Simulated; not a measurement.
What PBE and r²SCAN cost for MoRu3

The system is a crystal of composition MoRu3. A run at the r²SCAN level (4 atoms, 18×18×6 k mesh) took 98 s, on 1 thread of an Intel Xeon 6975P-C (Granite Rapids). Every run below took under five minutes.

Cell: 4 atoms, space group P-6m2, edges of 2.745, 2.745 and 8.752 Å, angles of 90°, 90° and 120°, 14.28 Å³ per atom. Single points with forces and stress, run with an electronic-structure code. Settings: no spin polarisation. Each run used 1 thread of an Intel Xeon 6975P-C (Granite Rapids).

Method  Basis        k mesh   Gap (eV)  Pressure (GPa)  Largest force (eV/Å)  Wall time  Notes
PBE     PAW, 420 eV  6×6×2    none      0.4             0.095                 1.1 s
r²SCAN  PAW, 500 eV  18×18×6  none      −5.5            0.083                 98 s       also bands on a path, DOS, Bader charges, populations and fields on a grid

No ratio is drawn from the two times, since the runs differ in settings.

The r²SCAN run was launched with:
    dft run input.yaml --threads 1 --pin off --max-ram 3072MiB --backend cpu --events-out ev --progress --plain --runs-dir out

Each time is the wall time of a single run on a host shared with other jobs, which makes it rough. The times of the program are those of a development build of December 2026. The results hold for the settings shown, and need not be converged.
